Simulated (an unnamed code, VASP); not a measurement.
# How long does HSE06 take for Cd12S12?

The system is a slab of composition Cd12S12. A run at the HSE06 level (24 atoms, 3×4×1 k mesh) needed 48 s in the unnamed code, on one NVIDIA GB300 GPU and 8 threads of an Arm Neoverse V2.

Cell: 24 atoms, edges of 6.711, 4.124 and 32.046 Å, angles of 90°. Single points with forces, populations and analysis of states, run with the unnamed code. Settings: a 3×4×1 k mesh; no spin polarisation. Each one ran with one NVIDIA GB300 GPU and 8 threads of an Arm Neoverse V2.

| Method | Basis | Gap (eV) | Largest force (eV/Å) | Wall time |
| --- | --- | --- | --- | --- |
| r²SCAN | PAW, 500 eV | 1.72 | 0.150 | 4.6 s |
| HSE06 | PAW, 420 eV | 2.28 | 0.162 | 48 s |

No ratio is drawn from the two times, since the runs differ in settings.

Another structure of this composition, at the start: 24 atoms, edges of 6.748, 7.173 and 24.353 Å, angles of 90°. Relaxation of the atoms, run with the unnamed code. Settings: plane waves to 500 eV with PAW (an earlier set); a 6×6×1 k mesh; no spin polarisation. r²SCAN+rVV10 took 4.7 min on 4 threads of an AMD EPYC 9R45 (Zen 5). Result: gap 2.07 eV.

Another structure of this composition: 24 atoms, edges of 6.836, 7.266 and 24.487 Å, angles of 90°. Single point with forces and stress, computed with VASP 6.6.1. Settings: plane waves to 400 eV with PAW (Cd, S); a 3×3×1 k mesh; no spin polarisation; PBE. Result: gap 1.63 eV, largest force 0.054 eV/Å.

The HSE06 run was launched with `dft run in.yaml --threads 8 --pin off --max-ram 118750MiB --runs-dir r --events-out ev --progress --plain --backend cuda --devices 0,`.

Times are wall-clock times, each measured once on a shared host, where other jobs can slow it. Other jobs may have used the GPU too. The unnamed code was a development build of December 2026, and later builds may differ in speed. Gaps lie between the cell's highest filled and lowest empty level on the k mesh. Results belong to these settings; their convergence is not shown here.
